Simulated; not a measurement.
Timings for MoHCl2F5: PBE and B3LYP

MoHCl2F5 has 9 atoms, and is taken here as neutral and with spin multiplicity 1. A geometry optimisation at the B3LYP-D4/def2-SVP level (142 basis functions) needed 42 s, on 4 threads of an Arm Neoverse V1. Every run below took under a minute.

Neighbour distances at the start: Mo–Cl 2.26 Å, Mo–F 1.81 to 1.84 Å, Cl–H 1.33 Å. No bond of normal length joins MoClF5 and HCl, which come within 2.12 Å. Geometry optimisation, run with an electronic-structure code. Settings: def2-SVP (142 functions); core potential. B3LYP-D4 took 42 s on 4 threads of an Arm Neoverse V1. Result: energy −1487.99946 hartree, dipole 0.79 D.

Neighbour distances at the start: Mo–Cl 2.29 Å, Mo–F 1.81 to 1.85 Å, Cl–H 1.34 Å. No bond of normal length joins MoClF5 and HCl, which come within 2.12 Å. Geometry optimisation, run with an electronic-structure code. Settings: def2-SVP (142 functions); core potential. PBE-D4 took 15 s on 4 threads of an Arm Neoverse V2. Result: energy −1487.17905 hartree, dipole 1.84 D.

The B3LYP-D4 run was launched with:
    dft run input.yaml --threads 4 --pin off --max-ram 5120MiB --backend cpu --events-out ev --progress --plain --runs-dir out

Times are wall-clock times, each measured once on a shared host, where other jobs can slow it. The program was a development build of December 2026, and later builds may differ in speed. Unless noted, its times include a search for a lower state from other starts. The results hold for the settings shown, and need not be converged.
